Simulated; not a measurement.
Timings for C2H6Al2: LDA, CCSD(T) and more

C2H6Al2 (SMILES C[CH]1[AlH][AlH]1) has 10 atoms, and is taken here as neutral and with spin multiplicity 1. A run at the CCSD(T)/def2-TZVPP level (230 basis functions) took 68 s, on 2 threads of an Intel Xeon Platinum 8375C (Ice Lake). Every run below took under five minutes.

Neighbour distances include: Al–Al 2.43 Å, Al–C 1.96 to 1.97 Å, C–C 1.51 Å, Al–H 1.60 Å. Single points, run with an electronic-structure code. Each run used 2 threads of an Intel Xeon Platinum 8375C (Ice Lake).

Method      Basis                       Energy (hartree)  Correlation energy (hartree)  HOMO–LUMO gap (eV)  Dipole (D)  Wall time  Notes
LDA         def2-TZVPP (230 functions)  −561.78173        –                             2.05                –           2.2 s
revPBE-D4   def2-TZVPP (230 functions)  −564.54230        –                             2.17                –           3.3 s
B97M-V      def2-TZVPP (230 functions)  −564.54272        –                             2.41                –           13 s
r²SCAN-D4   def2-TZVPP (230 functions)  −564.54352        –                             2.48                0.66        7.5 s      also forces
HSE06-D4    def2-TZVPP (230 functions)  −564.30834        –                             3.00                –           4.7 s
PBE0-D4     def2-TZVPP (230 functions)  −564.32588        –                             3.76                –           6.5 s
r²SCANh-D4  def2-TZVPP (230 functions)  −564.53647        –                             3.07                –           7.0 s
PBE-QIDH    def2-TZVPP (230 functions)  −564.12732        –                             –                   –           9.0 s      12 frozen orbitals
MP2         def2-QZVPP (434 functions)  −563.57439        −0.53449                      –                   –           35 s       12 frozen orbitals
RPA@PBE     def2-TZVPP (230 functions)  −563.87783        −0.90341                      –                   –           7.0 s      12 frozen orbitals
CCSD(T)     def2-TZVPP (230 functions)  −563.59300        −0.57029                      –                   –           68 s       12 frozen orbitals

On like hardware and at like settings, PBE-QIDH/def2-TZVPP took about 4.1 times as long as LDA/def2-TZVPP, RPA@PBE/def2-TZVPP about 3.2 times and CCSD(T)/def2-TZVPP about 31 times. No ratio to LDA/def2-TZVPP is drawn for r²SCAN-D4/def2-TZVPP or MP2/def2-QZVPP, since the runs differ in settings.

The CCSD(T)/def2-TZVPP run was launched with:
    dft run in.yaml --threads 2 --pin off --events-out ev --progress --plain --max-ram 4352MiB

Each time is the wall time of a single run on a host shared with other jobs, which makes it rough. The program was a development build of December 2026, and later builds may differ in speed. Unless noted, its times include a search for a lower state from other starts. Results belong to these settings; their convergence is not shown here.
